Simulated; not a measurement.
# ScTa23O60 at 3 levels of theory: results, times and hardware

The system is a supercell of composition ScTa23O60 with a charge of −2 per cell. A run at the HSE06 level (84 atoms, 1×1×1 k mesh) needed 21 s, on one NVIDIA H100 GPU and 4 threads of an AMD EPYC 7R13 (Zen 3), building on an earlier run.

Cell: 84 atoms, edges of 13.272, 13.272 and 10.709 Å, angles of 90°, 90° and 50.9°, 17.42 Å³ per atom. Single points with forces, run with an electronic-structure code. Settings: a 1×1×1 k mesh; no spin polarisation. Each one ran with one NVIDIA H100 GPU and 4 threads of an AMD EPYC 7R13 (Zen 3).
- PBEsol (plane waves to 420 eV with PAW (an earlier set); started from an earlier run): 2.5 s; gap 2.91 eV, largest force 0.022 eV/Å
- r²SCAN (plane waves to 500 eV with PAW (an earlier set)): 2.9 s; gap 3.37 eV, largest force 0.240 eV/Å
- HSE06 (plane waves to 420 eV with PAW (an earlier set); started from an earlier run; also populations and analysis of states): 21 s; gap 4.38 eV, largest force 0.515 eV/Å

No ratio to PBEsol is drawn for r²SCAN or HSE06, since the runs differ in settings. From PBEsol to HSE06 the gap goes from 2.91 to 4.38 eV.

Each time is the wall time of a single run on a shared host, where other jobs can slow it. Other jobs may have used the GPU too. The program was a development build of December 2026, and later builds may differ in speed. Gaps lie between the cell's highest filled and lowest empty level on the k mesh. The results hold for the settings shown, and need not be converged.
